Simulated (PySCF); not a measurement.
# The cost of calculations on C4H11F3OSi2

C4H11F3OSi2 (SMILES CC(C)[SiH2]O[SiH2]C(F)(F)F) has 21 atoms, and is taken here as neutral and with spin multiplicity 1. An NMR calculation at the PBE0/6-31G* level (170 basis functions) took 30 s in PySCF, on 1 thread of an Arm Neoverse V1. Every run below took under a minute.

Neighbour distances include: Si–O 1.59 to 1.65 Å, Si–C 1.91 to 1.95 Å, C–F 1.35 Å, C–C 1.53 Å. NMR calculations, run with PySCF 2.14.0 (with in-house routines). Settings: 6-31G* (170 functions); density fitting. Hardware for each run: 1 thread of an Arm Neoverse V1.

| Method | Mean C shielding (ppm) | Mean H shielding (ppm) | HOMO–LUMO gap (eV) | Wall time |
| --- | --- | --- | --- | --- |
| CAM-B3LYP | 149.6 | 29.79 | 10.63 | 54 s |
| PBE0 | 150.5 | 29.68 | 8.21 | 30 s |

No cost ratio is given, since the runs differ in settings.

Each time is the wall time of a single run on a shared host, where other jobs can slow it. The results hold for the settings shown, and need not be converged.
